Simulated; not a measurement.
# C4H6Br2N2Pd at 9 levels of theory: results, times and hardware

C4H6Br2N2Pd has 15 atoms, and is taken here as neutral and with spin multiplicity 3, which need not be its ground state. A run at the MP2/def2-SVP level (209 basis functions) took 7.0 s, on 4 threads of an AMD EPYC 9R45 (Zen 5), building on an earlier run.

Neighbour distances: Pd–Br 2.50 Å, Pd–C 2.02 Å, C–N 1.16 to 1.41 Å, C–H 1.10 Å. Single points, run with an electronic-structure code. Settings: unrestricted; no search from other starts; started from an earlier run. Each one ran with 4 threads of an AMD EPYC 9R45 (Zen 5).

| Method | Basis | Energy (hartree) | Correlation energy (hartree) | Wall time | Notes |
| --- | --- | --- | --- | --- | --- |
| PBE-D4 | def2-TZVP (358 functions) | −5540.80908 | – | 6.5 s | core potential |
| B97M-V | def2-TZVP (358 functions) | −5540.91927 | – | 24 s | core potential |
| r²SCAN-D4 | def2-TZVP (358 functions) | −5541.74612 | – | 15 s | core potential |
| HF | STO-3G (99 functions) | −10239.39315 | – | 3.9 s |  |
| HSE06-D4 | def2-TZVP (358 functions) | −5540.94683 | – | 21 s | core potential |
| PBE0-D4 | def2-TZVP (358 functions) | −5540.95345 | – | 22 s | core potential |
| ωB97M-V | def2-TZVP (358 functions) | −5541.39389 | – | 32 s | core potential |
| PBE-QIDH | def2-TZVP (358 functions) | −5540.14683 | – | 33 s | 24 frozen orbitals; core potential |
| MP2 | def2-SVP (209 functions) | −5536.55944 | −1.65724 | 7.0 s | 24 frozen orbitals; core potential |

No ratio to PBE-D4/def2-TZVP is drawn for the higher levels, because of different settings or a start from an earlier run.

The MP2/def2-SVP run was launched with `dft run in.yaml --threads 4 --pin off --events-out ev --progress --plain --max-ram 8704MiB`.

Times are wall-clock times, each measured once on a shared host, where other jobs can slow it. The times of the program are those of a development build of December 2026. Results belong to these settings; their convergence is not shown here.
